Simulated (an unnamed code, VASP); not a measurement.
# Cs3BiBr6: results and run times by method

The system is a crystal of composition Cs3BiBr6. A relaxation of cell and atoms at the r²SCAN+rVV10 level (10 atoms, 4×4×4 k mesh) took 3.2 min in the unnamed code, on 4 threads of an Intel Xeon 6975P-C (Granite Rapids).

Starting cell: 10 atoms, space group R3, edges of 8.661 Å, angles of 59.6°, 45.50 Å³ per atom. Relaxation of cell and atoms, run with the unnamed code. Settings: plane waves to 500 eV with PAW; a 4×4×4 k mesh; no spin polarisation. r²SCAN+rVV10 took 3.2 min on 4 threads of an Intel Xeon 6975P-C (Granite Rapids). Result: relaxed volume 43.83 Å³/atom, gap 3.94 eV.

The cell is the same as at the start above. Single point with forces and stress, run with VASP 6.6.1. Settings: plane waves to 500 eV with PAW (Bi_d, Br, Cs_sv); a 4×4×4 k mesh; no spin polarisation; PBEsol, with 1 MPI rank on an AMD EPYC (Zen 5). Result: gap 3.59 eV, pressure 0.0 GPa, largest force 0.009 eV/Å.

The r²SCAN+rVV10 run was launched with `dft run input.yaml --threads 4 --pin off --max-ram 4608MiB --backend cpu --events-out ev --progress --plain --runs-dir out`.

Each time is the wall time of a single run on a shared host, where other jobs can slow it. The unnamed code was a development build of December 2026, and later builds may differ in speed. Gaps are read on the k mesh, which can miss the band edges. The results hold for the settings shown, and need not be converged.
